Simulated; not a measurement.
# How long does r²SCAN take for C2H2SSi?

C2H2SSi (SMILES [c]1c[siH-]s1) has 6 atoms, and is taken here with a charge of −1 and with spin multiplicity 2. A run at the r²SCAN-D4/def2-SVPD level (107 basis functions) took 5.7 s, on 2 threads of an Intel Xeon at 2.5 GHz (Skylake/Cascade Lake).

Neighbour distances include: Si–S 2.30 Å, C–S 1.78 Å, Si–C 1.89 Å, C–C 1.33 Å. Single points, run with an electronic-structure code. Settings: unrestricted. Each run used 2 threads of an Intel Xeon at 2.5 GHz (Skylake/Cascade Lake).

| Method | Basis | Energy (hartree) | Wall time | Notes |
| --- | --- | --- | --- | --- |
| r²SCAN-D4 | def2-SVPD (107 functions) | −764.68437 | 5.7 s | no search from other starts |
| HF | STO-3G (30 functions) | −754.49536 | 0.49 s |  |

No ratio is drawn from the two times, since the runs differ in settings. The highest filled level lies above zero in at least one run, where the extra charge is then held only by the finite basis. ⟨S²⟩ of the unrestricted determinant reaches 1.09, against 0.75 for a pure spin state.

The r²SCAN-D4/def2-SVPD run was launched with `dft run input.yaml --threads 2 --pin off --max-ram 4350MiB --events-out events.jsonl --progress --plain --runs-dir runs`.

Each time is the wall time of a single run on a host shared with other jobs, which makes it rough. The program was a development build of December 2026, and later builds may differ in speed. Unless noted, its times include a search for a lower state from other starts. Results belong to these settings; their convergence is not shown here.
